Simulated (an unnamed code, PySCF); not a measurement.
C4H5ClO at 4 levels of theory: results, times and hardware

C4H5ClO (SMILES CC(=O)C=CCl) has 11 atoms, and is taken here as neutral and with spin multiplicity 1. A run at the CCSD(T)/def2-SVP level (113 basis functions) needed 13 s in the unnamed code, on 2 threads of an Arm Neoverse V2.

Neighbour distances: C–Cl 1.73 Å, C–O 1.22 Å, C–C 1.34 to 1.51 Å, C–H 1.09 to 1.10 Å. Single points, computed with the unnamed code. Hardware for each run: 2 threads of an Arm Neoverse V2.

Method   Basis                       Energy (hartree)  Correlation energy (hartree)  Wall time  Notes
MP2      def2-TZVPP (267 functions)  −689.88382        −1.06512                      7.2 s      10 frozen orbitals
CCSD(T)  def2-SVP (113 functions)    −689.32477        −0.92825                      13 s       10 frozen orbitals

No cost ratio is given, since the runs differ in settings.

Another geometry was used too. Neighbour distances: C–Cl 1.70 Å, C–O 1.21 Å, C–C 1.33 to 1.51 Å, C–H 1.08 to 1.09 Å. NMR calculation with field gradients, run with PySCF 2.14.0 (with in-house routines). Settings: pcSseg-1 (134 functions); density fitting; PBE0. Result: mean C shielding 57.0 ppm, mean H shielding 27.56 ppm, HOMO–LUMO gap 5.64 eV.

Another geometry was used too. Neighbour distances: C–Cl 1.70 Å, C–O 1.21 Å, C–C 1.34 to 1.51 Å, C–H 1.08 to 1.09 Å. Single point, computed with the unnamed code. Settings: def2-SVP (113 functions); no search from other starts. r²SCAN-D4 took 1.8 s on 2 threads of an Arm Neoverse V2. Result: energy −690.35307 hartree.

The CCSD(T)/def2-SVP run was launched with:
    dft run input.yaml --threads 2 --pin off --max-ram 4350MiB --events-out events.jsonl --progress --plain --runs-dir runs

Each time is the wall time of a single run on a host shared with other jobs, which makes it rough. The times of the unnamed code are those of a development build of December 2026. Unless noted, its times include a search for a lower state from other starts. Results belong to these settings; their convergence is not shown here.
